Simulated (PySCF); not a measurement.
# C6H10OSi at 2 levels of theory: results, times and hardware

C6H10OSi (SMILES [SiH3]OC12C=CCC1C2) has 18 atoms, and is taken here as neutral and with spin multiplicity 1. A TDDFT calculation at the PBE0/def2-SVPD level (247 basis functions) took 40 s in PySCF, on 1 thread of an Arm Neoverse V2. Every run below took under a minute.

Neighbour distances include: Si–O 1.62 Å, C–O 1.37 Å, C–C 1.33 to 1.52 Å, Si–H 1.45 to 1.47 Å. TDDFT calculations with polarisability, run with PySCF 2.14.0 (with in-house routines). Settings: def2-SVPD (247 functions); density fitting. Each one ran with 1 thread of an Arm Neoverse V2.

| Method | Lowest singlet excitation (eV) | HOMO–LUMO gap (eV) | Wall time | Notes |
| --- | --- | --- | --- | --- |
| PBE0 | 5.69 | 6.67 | 40 s | 6 singlets and 2 triplets |
| X3LYP | 5.65 | 6.38 | 34 s | 3 singlets and 5 triplets; Tamm–Dancoff |

No cost ratio is given, since the runs differ in settings.

Each time is the wall time of a single run on a shared host, where other jobs can slow it. The results hold for the settings shown, and need not be converged.
